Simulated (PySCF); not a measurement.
# How long does PBE0 take for C2H14N2Si4?

C2H14N2Si4 (SMILES [SiH3]N([SiH3])C1C[SiH2]N[SiH2]1) has 22 atoms, and is taken here as neutral and with spin multiplicity 1. An NMR calculation at the PBE0/pcSseg-1 level (234 basis functions) finished in 1.7 min in PySCF, on 1 thread of an Arm Neoverse N1. Every run below took under five minutes.

Neighbour distances include: Si–N 1.74 to 1.75 Å, Si–C 1.89 to 1.91 Å, C–N 1.47 Å, C–C 1.54 Å. NMR calculations, computed with PySCF 2.14.0 (with in-house routines). Settings: pcSseg-1 (234 functions); density fitting. Hardware for each run: 1 thread of an Arm Neoverse N1.
- CAM-B3LYP: 2.2 min; mean C shielding 154.2 ppm, mean H shielding 27.63 ppm, HOMO–LUMO gap 9.14 eV
- PBE0 (continuum solvent, methanol): 1.7 min; mean C shielding 155.8 ppm, mean H shielding 27.40 ppm, HOMO–LUMO gap 6.77 eV

No cost ratio is given, since the runs differ in settings.

Times are wall-clock times, each measured once on a shared host, where other jobs can slow it. Results belong to these settings; their convergence is not shown here.
